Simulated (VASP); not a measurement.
# The cost of calculations on MgAs

The system is a crystal of composition MgAs. A run at the HSE06-D3(BJ) level (2 atoms, 4×4×5 k mesh) took 88 s in VASP, with 1 MPI rank on an Intel Xeon 6975P-C (Granite Rapids).

Cell: 2 atoms, space group P-6m2, edges of 4.124, 4.124 and 2.963 Å, angles of 90°, 90° and 120°, 21.81 Å³ per atom. Single points with forces and stress, run with VASP 6.6.1. Settings: no spin polarisation.

| Method | Basis | k mesh | Gap (eV) | Pressure (GPa) | Wall time | Hardware | Notes |
| --- | --- | --- | --- | --- | --- | --- | --- |
| PBE | PAW (As_GW, Mg_GW), 400 eV | 4×4×5 | none | 0.7 | 3.3 s | 1 MPI rank, Intel Xeon Platinum 8488C (Sapphire Rapids) |  |
| r²SCAN | PAW (As, Mg), 660 eV | 6×6×6 | none | −1.9 | 49 s | 1 MPI rank, AMD EPYC 7R13 (Zen 3) |  |
| HSE06-D3(BJ) | PAW (As, Mg), 520 eV | 4×4×5 | none | −4.4 | 88 s | 1 MPI rank, Intel Xeon 6975P-C (Granite Rapids) | also fields on a grid |

No ratio to PBE is drawn for r²SCAN or HSE06-D3(BJ), since the runs differ in hardware and settings. The times of r²SCAN and HSE06-D3(BJ) include a first step with PBE, which took 12 s and 3.9 s.

Each step of the HSE06-D3(BJ) run was launched with `mpirun -np 1 vasp_std > vasp.out`.

Each time is the wall time of a single run on a host shared with other jobs, which makes it rough. The results hold for the settings shown, and need not be converged.
